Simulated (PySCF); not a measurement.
# C2H4N3 at 3 levels of theory: results, times and hardware

C2H4N3 (SMILES C1=N[NH2+]N=C1) has 9 atoms, and is taken here with a charge of +1 and with spin multiplicity 1. A run at the PBE0-D3(BJ)/def2-TZVP level (179 basis functions) took 10 s in PySCF, on 1 thread of an Arm Neoverse N1.

Neighbour distances include: N–N 1.43 Å, C–N 1.28 Å, C–C 1.48 Å, N–H 1.04 Å. Single points, run with PySCF 2.14.0 (with in-house routines). Settings: def2-TZVP (179 functions); density fitting. Each one ran with 1 thread of an Arm Neoverse N1.
- BP86-D3(BJ): 20 s; energy −242.62715 hartree, HOMO–LUMO gap 4.36 eV
- B97-2: 11 s; energy −242.52397 hartree, HOMO–LUMO gap 6.66 eV
- PBE0-D3(BJ): 10 s; energy −242.33786 hartree, HOMO–LUMO gap 7.03 eV

At the same numerical settings on the same kind of machine, PBE0-D3(BJ) took about 0.51 times as long as BP86-D3(BJ). A ratio under one can come from fewer iterations or a quieter host.

Times are wall-clock times, each measured once on a shared host, where other jobs can slow it. The results hold for the settings shown, and need not be converged.
